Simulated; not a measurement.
# What PBE and CCSD(T) cost for BSiH3OCl

BSiH3OCl has 7 atoms, and is taken here with a charge of −1 and with spin multiplicity 1. A run at the CCSD(T)/def2-TZVPPD level (227 basis functions) took 77 s, on 2 threads of an Intel Xeon Platinum 8259CL (Cascade Lake).

Neighbour distances include: B–Cl 1.78 Å, B–Si 1.80 Å, Si–H 1.73 Å, O–H 0.96 to 0.98 Å. No bond of normal length joins H2O and BSiHCl, which come within 2.49 Å. Single points, computed with an electronic-structure code. Settings: def2-TZVPPD (227 functions). Each run used 2 threads of an Intel Xeon Platinum 8259CL (Cascade Lake).
- PBE-D4: 3.1 s; energy −851.21419 hartree
- r²SCAN-D4: 5.0 s; energy −851.54914 hartree
- B3LYP-D4: 4.6 s; energy −851.71068 hartree
- PBE0-D4: 4.2 s; energy −851.27517 hartree, HOMO–LUMO gap 3.70 eV
- ωB97M-V: 12 s; energy −851.57693 hartree
- CCSD(T) (12 frozen orbitals): 77 s; energy −850.53201 hartree, correlation energy −0.76493 hartree

With matching settings and hardware, r²SCAN-D4 took about 1.6 times as long as PBE-D4, ωB97M-V about 3.9 times and CCSD(T) about 25 times.

The CCSD(T) run was launched with `dft run in.yaml --threads 2 --pin off --events-out ev --progress --plain --max-ram 4352MiB`.

Times are wall-clock times, each measured once on a shared host, where other jobs can slow it. The program was a development build of December 2026, and later builds may differ in speed. Unless noted, its times include a search for a lower state from other starts. The results hold for the settings shown, and need not be converged.
